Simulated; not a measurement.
# The cost of calculations on C4H6OS

C4H6OS (SMILES CC1=CC(O)S1) has 12 atoms, and is taken here as neutral and with spin multiplicity 1. A run at the CCSD(T)/def2-TZVPP level (281 basis functions) needed 3.1 min, on 4 threads of an Intel Xeon Platinum 8259CL (Cascade Lake). Every run below took under five minutes.

Neighbour distances include: C–S 1.77 to 1.90 Å, C–O 1.37 Å, C–C 1.34 to 1.50 Å, O–H 0.96 Å. Single points, run with an electronic-structure code. Each run used 4 threads of an Intel Xeon Platinum 8259CL (Cascade Lake).

| Method | Basis | Energy (hartree) | Correlation energy (hartree) | HOMO–LUMO gap (eV) | Dipole (D) | Wall time | Notes |
| --- | --- | --- | --- | --- | --- | --- | --- |
| BLYP-D4 | def2-TZVPP (281 functions) | −629.44557 | – | 3.85 | – | 2.8 s |  |
| revPBE-D4 | def2-TZVPP (281 functions) | −629.40837 | – | 3.91 | – | 2.5 s |  |
| B97M-V | def2-TZVPP (281 functions) | −629.39364 | – | 4.41 | – | 9.0 s |  |
| r²SCAN-D4 | def2-TZVPP (281 functions) | −629.35652 | – | 4.30 | 2.29 | 5.5 s | also forces |
| BHLYP-D4 | def2-TZVPP (281 functions) | −629.37954 | – | 7.98 | – | 4.3 s |  |
| HSE06-D4 | def2-TZVPP (281 functions) | −629.09497 | – | 5.19 | – | 4.3 s |  |
| PBE0-D4 | def2-TZVPP (281 functions) | −629.11518 | – | 5.97 | – | 4.0 s |  |
| B2PLYP | def2-TZVPP (281 functions) | −629.19219 | – | – | – | 7.5 s | 10 frozen orbitals |
| MP2 | def2-QZVPP (535 functions) | −628.57339 | −1.14352 | – | – | 32 s | 10 frozen orbitals |
| RPA@PBE | def2-TZVPP (281 functions) | −629.05329 | −1.71122 | – | – | 6.5 s | 10 frozen orbitals |
| CCSD(T) | def2-TZVPP (281 functions) | −628.56537 | −1.15703 | – | – | 3.1 min | 10 frozen orbitals |

At the same numerical settings on the same kind of machine, B2PLYP/def2-TZVPP took about 2.7 times as long as BLYP-D4/def2-TZVPP, RPA@PBE/def2-TZVPP about 2.4 times and CCSD(T)/def2-TZVPP about 67 times. No ratio to BLYP-D4/def2-TZVPP is drawn for r²SCAN-D4/def2-TZVPP or MP2/def2-QZVPP, since the runs differ in settings.

The CCSD(T)/def2-TZVPP run was launched with `dft run in.yaml --threads 4 --pin off --events-out ev --progress --plain --max-ram 10444MiB`.

Each time is the wall time of a single run on a host shared with other jobs, which makes it rough. The program was a development build of December 2026, and later builds may differ in speed. Unless noted, its times include a search for a lower state from other starts. The results hold for the settings shown, and need not be converged.
